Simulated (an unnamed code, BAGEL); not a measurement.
# Timings for C2H4BF: HF and r²SCAN

C2H4BF (SMILES BC=CF) has 8 atoms, and is taken here as neutral and with spin multiplicity 3, which need not be its ground state. A run at the r²SCAN-D4/def2-SVP level (76 basis functions) finished in 0.92 s in the unnamed code, on 2 threads of an Intel Xeon 6975P-C (Granite Rapids).

Neighbour distances include: C–F 1.34 Å, C–C 1.33 Å, B–C 1.54 Å, C–H 1.08 Å. Single point, computed with the unnamed code. Settings: def2-SVP (76 functions); unrestricted; no search from other starts. r²SCAN-D4 took 0.92 s on 2 threads of an Intel Xeon 6975P-C (Granite Rapids). Result: energy −202.86580 hartree.

Neighbour distances include: C–F 1.34 Å, C–C 1.33 Å, B–C 1.54 Å, C–H 1.08 Å. Single point, run with BAGEL 1.2.2. Settings: def2-SVPD (115 functions); unrestricted; density fitting with qzvpp-jkfit. HF took 2.9 s on 1 thread of an Arm Neoverse V1. Result: energy −201.88800 hartree, dipole 2.73 D.

The r²SCAN-D4/def2-SVP run was launched with `dft run input.yaml --threads 2 --pin off --max-ram 5220MiB --events-out events.jsonl --progress --plain --runs-dir runs`.

Each time is the wall time of a single run on a host shared with other jobs, which makes it rough. The unnamed code was a development build of December 2026, and later builds may differ in speed. Results belong to these settings; their convergence is not shown here.
